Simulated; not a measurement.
CsZnCl3 at 2 levels of theory: results, times and hardware

The system is a crystal of composition CsZnCl3. A run at the HSE06 level (5 atoms, 2×2×2 k mesh) finished in 7.3 s, on 4 threads of an Arm Neoverse V1. Every run below took under ten seconds.

Cell: 5 atoms, space group Pm-3m, edges of 5.010 Å, angles of 90°, 25.16 Å³ per atom. Single points with forces and stress, computed with an electronic-structure code. Settings: no spin polarisation. Each run used 4 threads of an Arm Neoverse V1.

Method  Basis        k mesh  Gap (eV)  Pressure (GPa)  Wall time
r²SCAN  PAW, 500 eV  4×4×4   2.04      0.0             2.5 s
HSE06   PAW, 420 eV  2×2×2   2.87      0.9             7.3 s

No ratio is drawn from the two times, since the runs differ in settings.

The HSE06 run was launched with:
    dft run input.yaml --threads 4 --pin off --max-ram 4608MiB --backend cpu --events-out ev --progress --plain --runs-dir out

Each time is the wall time of a single run on a shared host, where other jobs can slow it. The times of the program are those of a development build of December 2026. Gaps are read on the k mesh, which can miss the band edges. Results belong to these settings; their convergence is not shown here.
